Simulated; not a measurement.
# What r²SCAN and CCSD(T) cost for Si2NH4Br

Si2NH4Br (SMILES [SiH3]N[Si]Br) has 8 atoms, and is taken here as neutral and with spin multiplicity 1. A run at the CCSD(T)/def2-SVP level (102 basis functions) took 23 s, on 2 threads of an Intel Xeon at 2.5 GHz (Skylake/Cascade Lake). Every run below took under a minute.

Neighbour distances: Si–Br 2.29 Å, Si–N 1.73 to 1.76 Å, Si–H 1.49 Å, N–H 1.02 Å. Single points, run with an electronic-structure code. Each one ran with 2 threads of an Intel Xeon at 2.5 GHz (Skylake/Cascade Lake).

| Method | Basis | Energy (hartree) | Correlation energy (hartree) | HOMO–LUMO gap (eV) | Dipole (D) | Wall time | Notes |
| --- | --- | --- | --- | --- | --- | --- | --- |
| PBE0 | def2-TZVPD (216 functions) | −3209.80280 | – | 5.22 | 2.16 | 23 s | also forces |
| MP2 | def2-TZVPP (219 functions) | −3207.89313 | −0.71024 | – | – | 21 s | 20 frozen orbitals |
| CCSD(T) | def2-SVP (102 functions) | −3207.22664 | −0.63558 | – | – | 23 s | 20 frozen orbitals |

No ratio to PBE0/def2-TZVPD is drawn for MP2/def2-TZVPP or CCSD(T)/def2-SVP, since the runs differ in settings.

Another geometry was used too. Neighbour distances: Si–Br 2.29 Å, Si–N 1.71 to 1.74 Å, Si–H 1.46 Å, N–H 1.01 Å. Single point, computed with an electronic-structure code. Settings: def2-SVP (102 functions); no search from other starts. r²SCAN-D4 took 6.9 s on 2 threads of an Intel Xeon at 2.5 GHz (Skylake/Cascade Lake). Result: energy −3209.73056 hartree.

The CCSD(T)/def2-SVP run was launched with `dft run input.yaml --threads 2 --pin off --max-ram 4350MiB --events-out events.jsonl --progress --plain --runs-dir runs`.

Each time is the wall time of a single run on a host shared with other jobs, which makes it rough. The program was a development build of December 2026, and later builds may differ in speed. Unless noted, its times include a search for a lower state from other starts. The results hold for the settings shown, and need not be converged.
